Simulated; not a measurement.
How long does CCSD(T) take for C4H6BNS?

C4H6BNS (SMILES Bc1ncsc1C) has 13 atoms, and is taken here as neutral and with spin multiplicity 1. A run at the CCSD(T)/def2-SVP level (132 basis functions) finished in 20 s, on 2 threads of an Intel Xeon Platinum 8488C (Sapphire Rapids). Every run below took under a minute.

Neighbour distances include: C–S 1.73 to 1.76 Å, C–N 1.29 to 1.40 Å, C–C 1.40 to 1.50 Å, B–C 1.53 Å. Single points, run with an electronic-structure code. Each run used 2 threads of an Intel Xeon Platinum 8488C (Sapphire Rapids).

Method   Basis                       Energy (hartree)  Correlation energy (hartree)  Wall time  Notes
MP2      def2-TZVPP (312 functions)  −632.81628        −1.11812                      15 s       11 frozen orbitals
CCSD(T)  def2-SVP (132 functions)    −632.29685        −0.99926                      20 s       11 frozen orbitals

No ratio is drawn from the two times, since the runs differ in settings.

Another geometry was used too. Neighbour distances include: C–S 1.73 to 1.75 Å, C–N 1.27 to 1.37 Å, C–C 1.39 to 1.49 Å, B–C 1.53 Å. Single point, computed with an electronic-structure code. Settings: def2-SVP (132 functions); no search from other starts. r²SCAN-D4 took 2.5 s on 2 threads of an Intel Xeon Platinum 8488C (Sapphire Rapids). Result: energy −633.34070 hartree, HOMO–LUMO gap 3.89 eV.

The CCSD(T)/def2-SVP run was launched with:
    dft run input.yaml --threads 2 --pin off --max-ram 5220MiB --events-out events.jsonl --progress --plain --runs-dir runs

Each time is the wall time of a single run on a shared host, where other jobs can slow it. The program was a development build of December 2026, and later builds may differ in speed. Unless noted, its times include a search for a lower state from other starts. The results hold for the settings shown, and need not be converged.
